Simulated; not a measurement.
# What SVWN5 and B3LYP cost for AlNH2O2BrCl

AlNH2O2BrCl (SMILES O=NBr.[OH][AlH][Cl]) has 8 atoms, and is taken here as neutral and with spin multiplicity 1. A run at the B3LYP-D3(BJ)/def2-TZVP level (227 basis functions) needed 26 s, on 1 thread of an Intel Xeon at 2.5 GHz (Skylake/Cascade Lake).

Neighbour distances include: N–Br 1.98 Å, Al–Cl 2.10 Å, Al–O 1.68 Å, N–O 1.16 Å. No bond of normal length joins NOBr and AlH2OCl, which come within 3.02 Å. Single points, computed with an electronic-structure code. Settings: def2-TZVP (227 functions). Hardware for each run: 1 thread of an Intel Xeon at 2.5 GHz (Skylake/Cascade Lake).
- SVWN5: 8.1 s; energy −3475.78155 hartree
- B97M-V: 48 s; energy −3482.65607 hartree
- B3LYP-D3(BJ): 26 s; energy −3483.42497 hartree
- r²SCAN0-D3(BJ)-ATM: 35 s; energy −3483.12435 hartree

On like hardware and at like settings, B97M-V took about 5.9 times as long as SVWN5, and B3LYP-D3(BJ) about 3.2 times.

The B3LYP-D3(BJ) run was launched with `dft run input.yaml --threads 1 --pin off --max-ram 2610MiB --events-out events.jsonl --progress --plain --runs-dir runs`.

Each time is the wall time of a single run on a shared host, where other jobs can slow it. The program was a development build of December 2026, and later builds may differ in speed. Unless noted, its times include a search for a lower state from other starts. The results hold for the settings shown, and need not be converged.
